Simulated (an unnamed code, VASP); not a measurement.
# The cost of calculations on Be6Zn4Te6Se4

The system is an interface cell of composition Be6Zn4Te6Se4. A run at the HSE06 level (20 atoms, 4×4×1 k mesh) needed 36 s in the unnamed code, on one NVIDIA H100 GPU and 4 threads of an AMD EPYC 7R13 (Zen 3).

Cell: 20 atoms, edges of 3.983, 3.983 and 28.005 Å, angles of 90°. Single point with forces, populations and analysis of states, computed with the unnamed code. Settings: plane waves to 420 eV with PAW; a 4×4×1 k mesh; no spin polarisation. HSE06 took 36 s on one NVIDIA H100 GPU and 4 threads of an AMD EPYC 7R13 (Zen 3). Result: gap 2.46 eV, largest force 0.164 eV/Å.

The cell is the same as above. Single point with forces and stress, run with VASP 6.6.1. Settings: plane waves to 520 eV with PAW (Be, Se, Te, Zn); a 6×6×1 k mesh; no spin polarisation. PBEsol result: gap 1.49 eV, largest force 0.011 eV/Å.

The HSE06 run was launched with `dft run in.yaml --threads 4 --pin off --max-ram 42750MiB --runs-dir r --events-out ev --progress --plain --backend cuda --devices 0, --max-vram 37GiB`.

Each time is the wall time of a single run on a host shared with other jobs, which makes it rough. Other jobs may have used the GPU too. The unnamed code was a development build of December 2026, and later builds may differ in speed. Gaps lie between the cell's highest filled and lowest empty level on the k mesh. The results hold for the settings shown, and need not be converged.
